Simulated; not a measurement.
# The cost of calculations on CHClF2Ge

CHClF2Ge has 6 atoms, and is taken here as neutral and with spin multiplicity 1. A run at the CCSD(T)/def2-SVP level (97 basis functions) took 15 s, on 1 thread of an Arm Neoverse V1.

Neighbour distances include: Ge–Cl 2.72 Å, Ge–F 1.77 Å, Ge–C 2.05 Å, C–Cl 1.87 Å. Single points, computed with an electronic-structure code. Hardware for each run: 1 thread of an Arm Neoverse V1.

| Method | Basis | Energy (hartree) | Correlation energy (hartree) | HOMO–LUMO gap (eV) | Dipole (D) | Wall time | Notes |
| --- | --- | --- | --- | --- | --- | --- | --- |
| PBE0 | def2-TZVPD (226 functions) | −2775.08362 | – | 5.11 | 1.08 | 17 s | also forces |
| MP2 | def2-TZVPP (197 functions) | −2773.39527 | −1.08072 | – | – | 8.4 s | 17 frozen orbitals |
| CCSD(T) | def2-SVP (97 functions) | −2772.47701 | −0.88859 | – | – | 15 s | 17 frozen orbitals |

No ratio to PBE0/def2-TZVPD is drawn for MP2/def2-TZVPP or CCSD(T)/def2-SVP, since the runs differ in settings.

Another geometry was used too. Neighbour distances include: Ge–Cl 2.49 Å, Ge–F 1.80 Å, Ge–C 2.10 Å, C–Cl 1.82 Å. Single point, computed with an electronic-structure code. Settings: def2-SVP (97 functions); no search from other starts. r²SCAN-D4 took 3.3 s on 1 thread of an Arm Neoverse V1. Result: energy −2774.86631 hartree, HOMO–LUMO gap 4.10 eV.

The CCSD(T)/def2-SVP run was launched with `dft run input.yaml --threads 1 --pin off --max-ram 2610MiB --events-out events.jsonl --progress --plain --runs-dir runs`.

Times are wall-clock times, each measured once on a host shared with other jobs, which makes it rough. The program was a development build of December 2026, and later builds may differ in speed. Unless noted, its times include a search for a lower state from other starts. The results hold for the settings shown, and need not be converged.
